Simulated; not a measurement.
# C2H3AlGe: results and run times by method

C2H3AlGe (SMILES [AlH2][C]#[C][GeH]) has 7 atoms, and is taken here as neutral and with spin multiplicity 1. A run at the r²SCAN-D4/def2-SVP level (93 basis functions) took 1.3 s, on 2 threads of an Arm Neoverse V2. Every run below took under ten seconds.

Neighbour distances include: Ge–C 1.95 Å, Al–C 1.94 Å, C–C 1.23 Å, Ge–H 1.63 Å. Single points, computed with an electronic-structure code. Each one ran with 2 threads of an Arm Neoverse V2.

| Method | Basis | Energy (hartree) | Wall time | Notes |
| --- | --- | --- | --- | --- |
| r²SCAN-D4 | def2-SVP (93 functions) | −2396.86017 | 1.3 s | no search from other starts |
| HF | STO-3G (40 functions) | −2367.19842 | 0.14 s |  |

No cost ratio is given, since the runs differ in settings.

The r²SCAN-D4/def2-SVP run was launched with `dft run input.yaml --threads 2 --pin off --max-ram 4350MiB --events-out events.jsonl --progress --plain --runs-dir runs`.

Times are wall-clock times, each measured once on a host shared with other jobs, which makes it rough. The times of the program are those of a development build of December 2026. Unless noted, its times include a search for a lower state from other starts. The results hold for the settings shown, and need not be converged.
